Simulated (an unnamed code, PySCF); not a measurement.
C4H11NOSi at 4 levels of theory: results, times and hardware

C4H11NOSi (SMILES O[SiH]1CCCNC1) has 18 atoms, and is taken here as neutral and with spin multiplicity 1. A run at the CCSD(T)/def2-SVP level (157 basis functions) needed 55 s in the unnamed code, on 4 threads of an Arm Neoverse V1.

Neighbour distances include: Si–O 1.68 Å, Si–C 1.89 to 1.90 Å, C–N 1.46 to 1.48 Å, C–C 1.54 Å. Single points, run with the unnamed code. Each one ran with 4 threads of an Arm Neoverse V1.

Method   Basis                       Energy (hartree)  Correlation energy (hartree)  Wall time  Notes
MP2      def2-TZVPP (382 functions)  −577.55249        −1.26139                      14 s       11 frozen orbitals
CCSD(T)  def2-SVP (157 functions)    −576.97449        −1.12104                      55 s       11 frozen orbitals

No ratio is drawn from the two times, since the runs differ in settings.

Another geometry was used too. Neighbour distances include: Si–O 1.63 Å, Si–C 1.90 to 1.91 Å, C–N 1.45 to 1.46 Å, C–C 1.53 to 1.54 Å. NMR calculation with field gradients, run with PySCF 2.14.0 (with in-house routines). Settings: pcSseg-1 (181 functions); density fitting; PBE0. Result: mean C shielding 151.1 ppm, mean H shielding 29.78 ppm, HOMO–LUMO gap 6.55 eV.

Neighbour distances include: Si–O 1.63 Å, Si–C 1.90 to 1.91 Å, C–N 1.45 to 1.46 Å, C–C 1.53 to 1.54 Å. Single point, run with the unnamed code. Settings: def2-SVP (157 functions); no search from other starts. r²SCAN-D4 took 2.8 s on 4 threads of an Arm Neoverse V1. Result: energy −578.05542 hartree.

The CCSD(T)/def2-SVP run was launched with:
    dft run input.yaml --threads 4 --pin off --max-ram 7830MiB --events-out events.jsonl --progress --plain --runs-dir runs

Each time is the wall time of a single run on a shared host, where other jobs can slow it. The times of the unnamed code are those of a development build of December 2026. Unless noted, its times include a search for a lower state from other starts. The results hold for the settings shown, and need not be converged.
